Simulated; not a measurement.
# How long does r²SCAN take for SrCa2Se3?

The system is a crystal of composition SrCa2Se3. A run at the r²SCAN level (6 atoms, 8×8×8 k mesh) finished in 30 s, on 2 threads of an Arm Neoverse V2.

Cell: 6 atoms, space group I4/mmm, edges of 9.560 Å, angles of 154.1°, 154.1° and 37°, 27.80 Å³ per atom. Single points with forces, stress and bands on a path, run with an electronic-structure code. Settings: an 8×8×8 k mesh; no spin polarisation. Hardware for each run: 2 threads of an Arm Neoverse V2.
- PBE (plane waves to 420 eV with PAW): 16 s; gap 2.12 eV, pressure 0.5 GPa, largest force 0.006 eV/Å
- r²SCAN (plane waves to 500 eV with PAW): 30 s; gap 2.57 eV, pressure 0.0 GPa, largest force 0.003 eV/Å

No cost ratio is given, since the runs differ in settings.

The r²SCAN run was launched with `dft run input.yaml --threads 2 --pin off --max-ram 3686MiB --backend cpu --events-out ev --progress --plain --runs-dir out`.

Each time is the wall time of a single run on a shared host, where other jobs can slow it. The times of the program are those of a development build of December 2026. Gaps are read on the k mesh, which can miss the band edges. Results belong to these settings; their convergence is not shown here.
